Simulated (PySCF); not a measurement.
# C5H11O3 at 2 levels of theory: results, times and hardware

C5H11O3 (SMILES COC([O-])(O)C(C)C) has 19 atoms, and is taken here with a charge of −1 and with spin multiplicity 1. An NMR calculation at the PBE0/pcSseg-1 level (191 basis functions) finished in 29 s in PySCF, on 1 thread of an Arm Neoverse V1. Every run below took under a minute.

Neighbour distances: C–O 1.28 to 1.48 Å, C–C 1.52 to 1.56 Å, O–H 0.96 Å, C–H 1.10 to 1.11 Å. NMR calculation, computed with PySCF 2.14.0 (with in-house routines). Settings: pcSseg-1 (191 functions); density fitting. PBE0 took 29 s on 1 thread of an Arm Neoverse V1. Result: mean C shielding 134.9 ppm, mean H shielding 29.90 ppm, HOMO–LUMO gap 6.55 eV.

The geometry is the same as above. Single point, run with PySCF 2.14.0 (with in-house routines). Settings: ma-def2-SVP (199 functions); density fitting; continuum solvent, dichloromethane. ωB97X-D3(BJ) took 18 s on 1 thread of an Arm Neoverse V1. Result: energy −422.80798 hartree, HOMO–LUMO gap 10.25 eV.

Times are wall-clock times, each measured once on a shared host, where other jobs can slow it. The results hold for the settings shown, and need not be converged.
